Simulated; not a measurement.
# What PBEsol and HSE06 cost for Cd48AsS47

The system is a supercell of composition Cd48AsS47 with a charge of −1 per cell. A run at the HSE06 level (96 atoms, 1×1×1 shifted k mesh) took 2.6 min, on one NVIDIA GB300 GPU and 8 threads of an Arm Neoverse V2.

Cell: 96 atoms, edges of 12.371, 14.284 and 13.421 Å, angles of 90°, 24.70 Å³ per atom. Single point with forces, populations and analysis of states, computed with an electronic-structure code. Settings: plane waves to 420 eV with PAW; a 1×1×1 shifted k mesh; no spin polarisation; symmetry off. HSE06 took 2.6 min on one NVIDIA GB300 GPU and 8 threads of an Arm Neoverse V2. Result: gap 2.42 eV, largest force 0.040 eV/Å.

Starting cell: 96 atoms, edges of 12.371, 14.284 and 13.421 Å, angles of 90°, 24.70 Å³ per atom. Its atoms' positions may differ from those above. Relaxation of the atoms, computed with an electronic-structure code. Further output: populations. Settings: plane waves to 420 eV with PAW; a 1×1×1 shifted k mesh; no spin polarisation; symmetry off. PBEsol took 11 s on one NVIDIA GB300 GPU and 8 threads of an Arm Neoverse V2. Result: gap 1.52 eV.

The HSE06 run was launched with `dft run in.yaml --threads 8 --pin off --max-ram 118750MiB --runs-dir r --events-out ev --progress --plain --backend cuda --devices 0,`.

Each time is the wall time of a single run on a shared host, where other jobs can slow it. Other jobs may have used the GPU too. The times of the program are those of a development build of December 2026. Gaps lie between the cell's highest filled and lowest empty level on the k mesh. The results hold for the settings shown, and need not be converged.
